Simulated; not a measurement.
# How long does r²SCAN take for CH7AlCaGe?

CH7AlCaGe has 11 atoms, and is taken here as neutral and with spin multiplicity 1. A run at the r²SCAN-D4/def2-SVP level (123 basis functions) needed 3.9 s, on 2 threads of an Arm Neoverse V2.

Neighbour distances include: Ca–Ge 2.76 Å, Al–Ge 2.49 Å, Ca–Al 2.81 Å, Ca–C 2.99 Å. Single points, computed with an electronic-structure code. Each run used 2 threads of an Arm Neoverse V2.

| Method | Basis | Energy (hartree) | Wall time | Notes |
| --- | --- | --- | --- | --- |
| r²SCAN-D4 | def2-SVP (123 functions) | −3038.73612 | 3.9 s | no search from other starts |
| HF | STO-3G (52 functions) | −3002.05145 | 0.28 s |  |

No cost ratio is given, since the runs differ in settings.

The r²SCAN-D4/def2-SVP run was launched with `dft run input.yaml --threads 2 --pin off --max-ram 4350MiB --events-out events.jsonl --progress --plain --runs-dir runs`.

Times are wall-clock times, each measured once on a shared host, where other jobs can slow it. The times of the program are those of a development build of December 2026. Unless noted, its times include a search for a lower state from other starts. Results belong to these settings; their convergence is not shown here.
